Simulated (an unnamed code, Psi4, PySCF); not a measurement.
What PBE and CCSD(T) cost for CaO

CaO (SMILES [O]=[Ca]) has 2 atoms, and is taken here as neutral and with spin multiplicity 1. A run at the CCSD(T)/def2-QZVPP level (127 basis functions) needed 29 s in the unnamed code, on 2 threads of an Intel Xeon at 2.5 GHz (Skylake/Cascade Lake).

Neighbour distances: Ca–O 1.85 Å. Single points, computed with the unnamed code.

Method   Basis                       Energy (hartree)  Correlation energy (hartree)  Wall time  Hardware                                                 Notes
PBE      STO-3G (18 functions)       −744.41371        –                             1.8 s      1 thread, Arm Neoverse V1
SVWN5    STO-3G (18 functions)       −742.29083        –                             1.5 s      1 thread, Arm Neoverse V1
r²SCAN   STO-3G (18 functions)       −744.66487        –                             2.8 s      1 thread, Arm Neoverse V1
HF       STO-3G (18 functions)       −743.58709        –                             0.16 s     1 thread, Arm Neoverse V1
B3LYP    STO-3G (18 functions)       −744.70545        –                             1.1 s      1 thread, Arm Neoverse V1
HSE06    STO-3G (18 functions)       −744.45402        –                             1.2 s      1 thread, Arm Neoverse V1
PBE0     STO-3G (18 functions)       −744.46441        –                             0.95 s     1 thread, Arm Neoverse V1
B2PLYP   STO-3G (18 functions)       −744.43887        –                             1.8 s      1 thread, Arm Neoverse V1                                6 frozen orbitals
RPA@PBE  STO-3G (18 functions)       −743.79178        −0.27065                      3.6 s      1 thread, Arm Neoverse V1                                6 frozen orbitals
CCSD(T)  def2-QZVPP (127 functions)  −752.17248        −0.57850                      29 s       2 threads, Intel Xeon at 2.5 GHz (Skylake/Cascade Lake)  6 frozen orbitals
full CI  STO-3G (18 functions)       −743.74871        –                             1.1 s      1 thread, Arm Neoverse V1                                6 frozen orbitals

At the same numerical settings on the same kind of machine, HSE06/STO-3G took about 0.44 times as long as r²SCAN/STO-3G. A ratio under one can come from fewer iterations or a quieter host. No ratio to r²SCAN/STO-3G is drawn for some of the others, because of different hardware or settings, searches for a lower state or a very short run.

Another geometry was used too. No bond of normal length joins O and Ca, which come within 5.17 Å. The geometry need not be a minimum. Single points, computed with PySCF 2.14.0. Settings: STO-3G (18 functions).

Method    Energy (hartree)  Correlation energy (hartree)  HOMO–LUMO gap (eV)  Dipole (D)  Notes
PBE0      −744.40385        –                             1.13                0.04
B2PLYP    −744.38656        –                             –                   –           6 frozen orbitals
MP2       −743.68505        −0.03434                      –                   –           6 frozen orbitals
CISD      −743.72027        −0.06956                      –                   –           6 frozen orbitals
CCSD(T)   −743.73107        −0.08036                      –                   –           6 frozen orbitals
CCSDT(Q)  −743.73109        −0.08038                      –                   –           6 frozen orbitals

No ratio to PBE0 is drawn for the higher levels, because of different hardware or a very short run.

Neighbour distances: Ca–O 1.85 Å. Single points, computed with Psi4 1.11.

Method   Basis                      Energy (hartree)  Correlation energy (hartree)  HOMO–LUMO gap (eV)  Dipole (D)  Notes
r²SCAN   def2-SVPD (50 functions)   −752.57344        –                             1.79                8.77        also forces
PBE0     def2-SVP (38 functions)    −752.36537        –                             2.73                8.61        also forces
MP2      def2-TZVPD (85 functions)  −751.87827        −0.30544                      –                   –           10 frozen orbitals; Cholesky decomposition; density fitting for correlation; Cartesian functions
CCSD(T)  6-311G* (57 functions)     −752.11706        −0.58588                      –                   –           no frozen orbitals; density fitting; density fitting for correlation

No ratio to r²SCAN/def2-SVPD is drawn for PBE0/def2-SVP, MP2/def2-TZVPD or CCSD(T)/6-311G*, since the runs differ in hardware and settings. The T1 diagnostic reaches 0.063, so coupled cluster is less dependable here than usual.

The CCSD(T)/def2-QZVPP run was launched with:
    dft run input.yaml --threads 2 --pin off --max-ram 5400MiB --backend cpu --events-out ev --progress --plain --runs-dir out

Each time is the wall time of a single run on a shared host, where other jobs can slow it. The unnamed code was a development build of December 2026, and later builds may differ in speed. Unless noted, its times include a search for a lower state from other starts. The results hold for the settings shown, and need not be converged.
